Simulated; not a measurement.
# BGeH4OF2: results and run times by method

BGeH4OF2 (SMILES FB(F)[OH+][GeH3]) has 9 atoms, and is taken here with a charge of +1 and with spin multiplicity 1. A run at the CCSD(T)/def2-SVP level (108 basis functions) finished in 20 s, on 2 threads of an Intel Xeon Platinum 8259CL (Cascade Lake). Every run below took under a minute.

Neighbour distances include: Ge–O 2.02 Å, B–F 1.29 to 1.30 Å, B–O 1.42 Å, Ge–H 1.52 Å. Single points, run with an electronic-structure code. Each run used 2 threads of an Intel Xeon Platinum 8259CL (Cascade Lake).
- PBE0 (def2-TZVPD, 247 functions; also forces): 14 s; energy −2378.61905 hartree, HOMO–LUMO gap 8.93 eV
- MP2 (def2-TZVPP, 228 functions; 13 frozen orbitals): 11 s; energy −2377.25539 hartree, correlation energy −1.07261 hartree
- CCSD(T) (def2-SVP, 108 functions; 13 frozen orbitals): 20 s; energy −2376.44139 hartree, correlation energy −0.89733 hartree

No ratio to PBE0/def2-TZVPD is drawn for MP2/def2-TZVPP or CCSD(T)/def2-SVP, since the runs differ in settings.

Another geometry was used too. Neighbour distances include: Ge–O 2.18 Å, B–F 1.28 to 1.31 Å, B–O 1.36 Å, Ge–H 1.50 to 1.51 Å. Single point, computed with an electronic-structure code. Settings: def2-SVP (108 functions); no search from other starts. r²SCAN-D4 took 2.5 s on 2 threads of an Intel Xeon Platinum 8259CL (Cascade Lake). Result: energy −2378.41121 hartree, HOMO–LUMO gap 6.94 eV.

The CCSD(T)/def2-SVP run was launched with `dft run input.yaml --threads 2 --pin off --max-ram 4350MiB --events-out events.jsonl --progress --plain --runs-dir runs`.

Each time is the wall time of a single run on a shared host, where other jobs can slow it. The times of the program are those of a development build of December 2026. Unless noted, its times include a search for a lower state from other starts. Results belong to these settings; their convergence is not shown here.
